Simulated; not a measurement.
# The cost of calculations on Ni3Au

The system is a crystal of composition Ni3Au. A run at the r²SCAN level (4 atoms, 10×10×10 k mesh) needed 22 min, on 4 threads of an Arm Neoverse N1.

Cell: 4 atoms, space group I4/mmm, edges of 4.554 Å, angles of 132.4°, 132.4° and 69.6°, 12.62 Å³ per atom. Single points with forces, stress and bands on a path, run with an electronic-structure code. Settings: all-electron LAPW; a 10×10×10 k mesh; spin-polarised. Hardware for each run: 4 threads of an Arm Neoverse N1.

| Method | Gap (eV) | Pressure (GPa) | Net moment (μB) | Wall time |
| --- | --- | --- | --- | --- |
| LDA | none | −14.7 | 1.64 | 2.4 min |
| PBEsol | none | −8.4 | 1.71 | 2.5 min |
| r²SCAN | none | −3.6 | 2.21 | 22 min |

No ratio to LDA is drawn for r²SCAN, because of searches for a lower state.

The r²SCAN run was launched with `dft run input.yaml --threads 4 --pin off --max-ram 12288MiB --backend cpu --events-out ev --progress --plain --runs-dir out`.

Times are wall-clock times, each measured once on a host shared with other jobs, which makes it rough. The times of the program are those of a development build of December 2026. With spin, its times can include a search for a lower state. Results belong to these settings; their convergence is not shown here.
